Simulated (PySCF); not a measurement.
# AcOF at 2 levels of theory: results, times and hardware

AcOF has 3 atoms, and is taken here as neutral and with spin multiplicity 1. A run at the r²SCAN level (115 basis functions) finished in 8.8 s in PySCF, on 2 threads of an Arm Neoverse V1, building on an earlier run.

Neighbour distances: Ac–F 2.20 Å, Ac–O 1.97 Å. Single points with forces, run with PySCF 2.14.0. Settings: Ac Stuttgart RSC 1997 with ECP60, O def2-SVP, F def2-SVP (115 functions); density fitting; started from an earlier run. Each run used 2 threads of an Arm Neoverse V1.
- BLYP: 8.0 s; energy −550.60742 hartree, HOMO–LUMO gap 1.99 eV, dipole 7.08 D
- r²SCAN: 8.8 s; energy −550.68637 hartree, HOMO–LUMO gap 2.80 eV, dipole 7.49 D

No cost ratio is given, because of a start from an earlier run.

The r²SCAN run was launched with `OMP_NUM_THREADS=2 python run.py`.

Each time is the wall time of a single run on a host shared with other jobs, which makes it rough. Results belong to these settings; their convergence is not shown here.
